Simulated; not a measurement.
# The cost of calculations on C4H3FO2S

C4H3FO2S (SMILES O=C1C=C(F)SCO1) has 11 atoms, and is taken here as neutral and with spin multiplicity 1. A run at the CCSD(T)/def2-SVP level (131 basis functions) took 31 s, on 4 threads of an Arm Neoverse V1. Every run below took under a minute.

Neighbour distances include: C–S 1.74 to 1.84 Å, C–F 1.33 Å, C–O 1.20 to 1.39 Å, C–C 1.35 to 1.47 Å. Single points, computed with an electronic-structure code. Each one ran with 4 threads of an Arm Neoverse V1.

| Method | Basis | Energy (hartree) | Correlation energy (hartree) | Wall time | Notes |
| --- | --- | --- | --- | --- | --- |
| MP2 | def2-TZVPP (301 functions) | −801.56122 | −1.50229 | 13 s | 12 frozen orbitals |
| CCSD(T) | def2-SVP (131 functions) | −800.70231 | −1.26797 | 31 s | 12 frozen orbitals |

No ratio is drawn from the two times, since the runs differ in settings.

Another geometry was used too. Neighbour distances include: C–S 1.74 to 1.84 Å, C–F 1.33 Å, C–O 1.20 to 1.38 Å, C–C 1.34 to 1.46 Å. Single point, computed with an electronic-structure code. Settings: def2-SVP (131 functions); no search from other starts. r²SCAN-D4 took 2.4 s on 4 threads of an Arm Neoverse V1. Result: energy −802.03519 hartree.

The CCSD(T)/def2-SVP run was launched with `dft run input.yaml --threads 4 --pin off --max-ram 7830MiB --events-out events.jsonl --progress --plain --runs-dir runs`.

Each time is the wall time of a single run on a host shared with other jobs, which makes it rough. The program was a development build of December 2026, and later builds may differ in speed. Unless noted, its times include a search for a lower state from other starts. The results hold for the settings shown, and need not be converged.
